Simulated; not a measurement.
# The cost of calculations on AlBr2F

AlBr2F (SMILES [F][Al]([Br])[Br]) has 4 atoms, and is taken here as neutral and with spin multiplicity 3, which need not be its ground state. A run at the PBE0/def2-TZVPD level (197 basis functions) finished in 55 s, on 2 threads of an Arm Neoverse V1.

Neighbour distances: Al–Br 2.22 Å, Al–F 1.65 Å. Single point, computed with an electronic-structure code. Settings: def2-TZVPD (197 functions); unrestricted. PBE0 took 55 s on 2 threads of an Arm Neoverse V1. Result: energy −5489.84074 hartree.

Another geometry was used too. Neighbour distances: Al–Br 2.24 Å, Al–F 1.64 Å. Single point, computed with an electronic-structure code. Settings: def2-SVP (96 functions); unrestricted; no search from other starts. r²SCAN-D4 took 4.2 s on 2 threads of an Arm Neoverse V1. Result: energy −5489.72697 hartree.

The PBE0/def2-TZVPD run was launched with `dft run input.yaml --threads 2 --pin off --max-ram 5220MiB --events-out events.jsonl --progress --plain --runs-dir runs`.

Times are wall-clock times, each measured once on a shared host, where other jobs can slow it. The program was a development build of December 2026, and later builds may differ in speed. Unless noted, its times include a search for a lower state from other starts. The results hold for the settings shown, and need not be converged.
